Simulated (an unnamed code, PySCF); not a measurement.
# Timings for C4H12AlNO: r²SCAN and more

C4H12AlNO (SMILES CC[N](C)[AlH][O]C) has 19 atoms, and is taken here as neutral and with spin multiplicity 1. An NMR calculation at the PBE0/pcSseg-1 level (186 basis functions) finished in PySCF.

Neighbour distances include: Al–O 1.65 Å, Al–N 1.80 Å, C–O 1.40 Å, C–N 1.45 Å. Single points, run with the unnamed code. Hardware for each run: 4 threads of an Arm Neoverse V1.
- r²SCAN-D4 (def2-SVP, 162 functions; no search from other starts): 2.6 s; energy −531.61703 hartree
- HF (STO-3G, 51 functions): 0.22 s; energy −523.26866 hartree

No ratio is drawn from the two times, since the runs differ in settings.

Neighbour distances include: Al–O 1.65 Å, Al–N 1.80 Å, C–O 1.40 Å, C–N 1.45 Å. NMR calculation with field gradients, computed with PySCF 2.14.0 (with in-house routines). Settings: pcSseg-1 (186 functions); density fitting; PBE0. Result: mean C shielding 146.7 ppm, mean H shielding 28.87 ppm, HOMO–LUMO gap 6.30 eV.

The r²SCAN-D4/def2-SVP run was launched with `dft run input.yaml --threads 4 --pin off --max-ram 7830MiB --events-out events.jsonl --progress --plain --runs-dir runs`.

Times are wall-clock times, each measured once on a host shared with other jobs, which makes it rough. The times of the unnamed code are those of a development build of December 2026. Unless noted, its times include a search for a lower state from other starts. Results belong to these settings; their convergence is not shown here.
